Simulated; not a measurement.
# How long does HSE06 take for InSnTe2?

The system is a crystal of composition InSnTe2. A run at the HSE06 level (4 atoms, 6×6×6 k mesh) took 4.6 min, on one NVIDIA H100 GPU and 2 threads of an AMD EPYC 7R13 (Zen 3). Every run below took under five minutes.

Cell: 4 atoms, space group R-3m, edges of 7.674 Å, angles of 33.8°, 31.20 Å³ per atom. Single points with forces and stress, computed with an electronic-structure code. Settings: no spin polarisation.

| Method | Basis | k mesh | Gap (eV) | Pressure (GPa) | Largest force (eV/Å) | Wall time | Hardware | Notes |
| --- | --- | --- | --- | --- | --- | --- | --- | --- |
| PBE | PAW, 420 eV | 6×6×6 | none | 1.1 | 0.055 | 2.7 s | 1 thread, AMD EPYC 9R45 (Zen 5) |  |
| r²SCAN | PAW, 500 eV | 7×7×7 | none | 0.0 | 0.001 | 32 s | 2 threads, Arm Neoverse V1 | also bands on a path |
| HSE06 | PAW, 420 eV | 6×6×6 | none | −0.3 | 0.046 | 4.6 min | 1 × NVIDIA H100 + 2 threads, AMD EPYC 7R13 (Zen 3) | also bands on a path |
| PBE0 | PAW, 420 eV | 6×6×6 | none | −0.4 | 0.044 | 72 s | 1 × NVIDIA H100 + 2 threads, AMD EPYC 7R13 (Zen 3) |  |

No ratio to PBE is drawn for r²SCAN, HSE06 or PBE0, since the runs differ in hardware and settings.

The starting cell is the same as above. Relaxations of cell and atoms, computed with an electronic-structure code. Settings: plane waves to 420 eV with PAW; no spin polarisation.

| Method | k mesh | Relaxed volume (Å³/atom) | Gap (eV) | Wall time | Hardware |
| --- | --- | --- | --- | --- | --- |
| PBE | 12×12×12 | 32.03 | none | 93 s | 1 thread, AMD EPYC 9R45 (Zen 5) |
| HSE06 | 4×4×4 | 30.83 | none | 93 s | 1 × NVIDIA H100 + 2 threads, AMD EPYC 7R13 (Zen 3) |

No ratio is drawn from the two times, since the runs differ in hardware and settings.

The r²SCAN run was launched with `dft run input.yaml --threads 2 --pin off --max-ram 5632MiB --backend cpu --events-out ev --progress --plain --runs-dir out`.

Times are wall-clock times, each measured once on a host shared with other jobs, which makes it rough. Other jobs may have used the GPU too. The program was a development build of December 2026, and later builds may differ in speed. The results hold for the settings shown, and need not be converged.
